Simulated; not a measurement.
What PBE and HSE06 cost for Ga2P2H4F4

Ga2P2H4F4 has 12 atoms, and is taken here with a charge of −1 and with spin multiplicity 2. A run at the HSE06-D4/def2-SVP level (176 basis functions) finished in 9.0 s, on 4 threads of an Arm Neoverse V1, building on an earlier run. Every run below took under a minute.

Neighbour distances: Ga–P 2.43 Å, Ga–F 1.77 Å, P–H 1.42 Å. Single points, computed with an electronic-structure code. Settings: def2-SVP (176 functions); unrestricted; no search from other starts. Hardware for each run: 4 threads of an Arm Neoverse V1.

Method    Energy (hartree)  Wall time  Notes
PBE-D4    −4932.15169       6.0 s      started from an earlier run
HSE06-D4  −4932.25963       9.0 s      started from an earlier run
PBE0-D4   −4932.28986       11 s

No ratio to PBE-D4 is drawn for HSE06-D4 or PBE0-D4, because of different settings or a start from an earlier run. The highest filled level lies above zero in at least one run, where the extra charge is then held only by the finite basis.

The HSE06-D4 run was launched with:
    dft run in.yaml --threads 4 --pin off --events-out ev --progress --plain --max-ram 4787MiB

Times are wall-clock times, each measured once on a host shared with other jobs, which makes it rough. The program was a development build of December 2026, and later builds may differ in speed. The results hold for the settings shown, and need not be converged.
